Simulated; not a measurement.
# The cost of calculations on LiSi23O47

The system is a supercell of composition LiSi23O47 with a charge of −1 per cell. A run at the HSE06 level (71 atoms, 1×1×1 shifted k mesh) finished in 54 s, on one NVIDIA H100 GPU and 4 threads of an AMD EPYC 7R13 (Zen 3).

Cell: 71 atoms, edges of 9.902, 9.902 and 10.886 Å, angles of 90°, 90° and 120°, 13.02 Å³ per atom. Single point with forces, populations and analysis of states, computed with an electronic-structure code. Settings: plane waves to 420 eV with PAW; a 1×1×1 shifted k mesh; no spin polarisation; symmetry off. HSE06 took 54 s on one NVIDIA H100 GPU and 4 threads of an AMD EPYC 7R13 (Zen 3). Result: gap 0.42 eV, largest force 0.423 eV/Å.

Starting cell: 71 atoms, edges of 9.902, 9.902 and 10.886 Å, angles of 90°, 90° and 120°, 13.02 Å³ per atom. Its atoms' positions may differ from those above. Relaxation of the atoms, computed with an electronic-structure code. Further output: populations. Settings: plane waves to 420 eV with PAW; a 1×1×1 shifted k mesh; no spin polarisation; symmetry off. PBEsol took 74 s on one NVIDIA H100 GPU and 4 threads of an AMD EPYC 7R13 (Zen 3). Result: gap 4.69 eV.

The HSE06 run was launched with `dft run in.yaml --threads 4 --pin off --max-ram 61750MiB --runs-dir r --events-out ev --progress --plain --backend cuda --devices 0, --max-vram 37GiB`.

Times are wall-clock times, each measured once on a shared host, where other jobs can slow it. Other jobs may have used the GPU too. The times of the program are those of a development build of December 2026. Gaps lie between the cell's highest filled and lowest empty level on the k mesh. The 1×1×1 mesh is coarse, and a denser one would cost more. Results belong to these settings; their convergence is not shown here.
